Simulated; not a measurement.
What r²SCAN and CCSD(T) cost for C3H2ClNO

C3H2ClNO (SMILES Clc1ncco1) has 8 atoms, and is taken here as neutral and with spin multiplicity 1. A run at the CCSD(T)/def2-SVP level (98 basis functions) needed 13 s, on 2 threads of an Intel Xeon at 2.7 GHz. Every run below took under a minute.

Neighbour distances include: C–Cl 1.70 Å, C–O 1.35 to 1.37 Å, C–N 1.29 to 1.39 Å, C–C 1.36 Å. Single points, run with an electronic-structure code. Each one ran with 2 threads of an Intel Xeon at 2.7 GHz.

Method   Basis                       Energy (hartree)  Correlation energy (hartree)  Wall time  Notes
MP2      def2-TZVPP (225 functions)  −704.73269        −1.08264                      11 s       10 frozen orbitals
CCSD(T)  def2-SVP (98 functions)     −704.12839        −0.92228                      13 s       10 frozen orbitals

No cost ratio is given, since the runs differ in settings.

Another geometry was used too. Neighbour distances include: C–Cl 1.68 Å, C–O 1.34 to 1.36 Å, C–N 1.29 to 1.37 Å, C–C 1.36 Å. Single point, computed with an electronic-structure code. Settings: def2-SVP (98 functions); no search from other starts. r²SCAN-D4 took 2.1 s on 2 threads of an Intel Xeon at 2.7 GHz. Result: energy −705.18119 hartree.

The CCSD(T)/def2-SVP run was launched with:
    dft run input.yaml --threads 2 --pin off --max-ram 4350MiB --events-out events.jsonl --progress --plain --runs-dir runs

Times are wall-clock times, each measured once on a host shared with other jobs, which makes it rough. The program was a development build of December 2026, and later builds may differ in speed. Unless noted, its times include a search for a lower state from other starts. The results hold for the settings shown, and need not be converged.
